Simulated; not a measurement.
# The cost of calculations on MoPd3As4

The system is a crystal of composition MoPd3As4. A relaxation of cell and atoms at the r²SCAN+rVV10 level (8 atoms, 6×8×2 k mesh) took 2.6 min, on 4 threads of an Arm Neoverse V2. Every run below took under five minutes.

Starting cell: 8 atoms, space group Pmm2, edges of 3.771, 2.926 and 12.698 Å, angles of 90°, 17.52 Å³ per atom. Relaxation of cell and atoms, computed with an electronic-structure code. Settings: plane waves to 500 eV with PAW; a 6×8×2 k mesh; no spin polarisation. r²SCAN+rVV10 took 2.6 min on 4 threads of an Arm Neoverse V2. Result: relaxed volume 18.12 Å³/atom, no gap.

Starting cell: 8 atoms, space group Pmm2, edges of 4.008, 4.101 and 10.804 Å, angles of 90°, 22.20 Å³ per atom. Relaxation of cell and atoms, run with an electronic-structure code. Settings: plane waves to 420 eV with PAW; a 6×6×2 k mesh; no spin polarisation. PBEsol took 3.0 min on 4 threads of an Arm Neoverse V2. Result: relaxed volume 17.52 Å³/atom, no gap.

The r²SCAN+rVV10 run was launched with `dft run input.yaml --threads 4 --pin off --max-ram 4608MiB --backend cpu --events-out ev --progress --plain --runs-dir out`.

Each time is the wall time of a single run on a host shared with other jobs, which makes it rough. The times of the program are those of a development build of December 2026. The results hold for the settings shown, and need not be converged.
